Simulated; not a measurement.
# Li4NCl: results and run times by method

The system is a crystal of composition Li4NCl. A run at the HSE06 level (6 atoms, 6×6×6 k mesh) needed 4.0 min, on 4 threads of an Arm Neoverse N1. Every run below took under five minutes.

Cell: 6 atoms, space group R-3m, edges of 6.895 Å, angles of 30.5°, 12.46 Å³ per atom. Single points with forces and stress, run with an electronic-structure code. Settings: no spin polarisation.

| Method | Basis | k mesh | Gap (eV) | Pressure (GPa) | Largest force (eV/Å) | Wall time | Hardware | Notes |
| --- | --- | --- | --- | --- | --- | --- | --- | --- |
| PBE | PAW, 420 eV | 8×8×8 | 1.84 | 1.0 | 0.013 | 3.0 s | 4 threads, Arm Neoverse N1 | also bands on a path |
| r²SCAN | PAW, 500 eV | 6×6×6 | 2.27 | 0.0 | 0.002 | 3.8 s | 2 threads, Arm Neoverse V1 |  |
| HSE06 | PAW, 420 eV | 6×6×6 | 2.84 | −0.3 | 0.066 | 4.0 min | 4 threads, Arm Neoverse N1 | also bands on a path and fields on a grid |
| PBE0 | PAW, 420 eV | 6×6×6 | 3.53 | −0.4 | 0.063 | 2.0 min | 4 threads, Arm Neoverse V1 | also bands on a path |

No ratio to PBE is drawn for r²SCAN, HSE06 or PBE0, since the runs differ in hardware or settings.

Starting cell: 6 atoms, space group R-3m, edges of 6.951 Å, angles of 30.4°, 12.73 Å³ per atom. Relaxations of cell and atoms, run with an electronic-structure code. Settings: an 8×8×8 k mesh; no spin polarisation. Hardware for each run: 4 threads of an Arm Neoverse V1.

| Method | Basis | Relaxed volume (Å³/atom) | Gap (eV) | Wall time |
| --- | --- | --- | --- | --- |
| PBEsol | PAW, 420 eV | 12.33 | 1.71 | 7.5 s |
| r²SCAN | PAW, 500 eV | 12.46 | 2.27 | 16 s |

No cost ratio is given, since the runs differ in settings.

The HSE06 run was launched with `dft run input.yaml --threads 4 --pin off --max-ram 4608MiB --backend cpu --events-out ev --progress --plain --runs-dir out`.

Times are wall-clock times, each measured once on a shared host, where other jobs can slow it. The times of the program are those of a development build of December 2026. Gaps are read on the k mesh, which can miss the band edges. Results belong to these settings; their convergence is not shown here.
